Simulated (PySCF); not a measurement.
# C5H12B2O at 2 levels of theory: results, times and hardware

C5H12B2O (SMILES BOBC1CCCC1) has 20 atoms, and is taken here as neutral and with spin multiplicity 1. An NMR calculation at the PBE0/pcSseg-1 level (196 basis functions) needed 57 s in PySCF, on 1 thread of an Arm Neoverse N1. Every run below took under five minutes.

Neighbour distances include: B–O 1.33 to 1.34 Å, C–C 1.53 to 1.54 Å, B–C 1.57 Å, C–H 1.10 to 1.11 Å. NMR calculations, computed with PySCF 2.14.0 (with in-house routines). Settings: pcSseg-1 (196 functions); density fitting. Hardware for each run: 1 thread of an Arm Neoverse N1.

| Method | Mean C shielding (ppm) | Mean H shielding (ppm) | HOMO–LUMO gap (eV) | Wall time | Notes |
| --- | --- | --- | --- | --- | --- |
| KT3 | 151.5 | 28.85 | 5.52 | 73 s |  |
| PBE0 | 155.1 | 28.78 | 7.59 | 57 s | continuum solvent, water |

No ratio is drawn from the two times, since the runs differ in settings.

Times are wall-clock times, each measured once on a shared host, where other jobs can slow it. The results hold for the settings shown, and need not be converged.
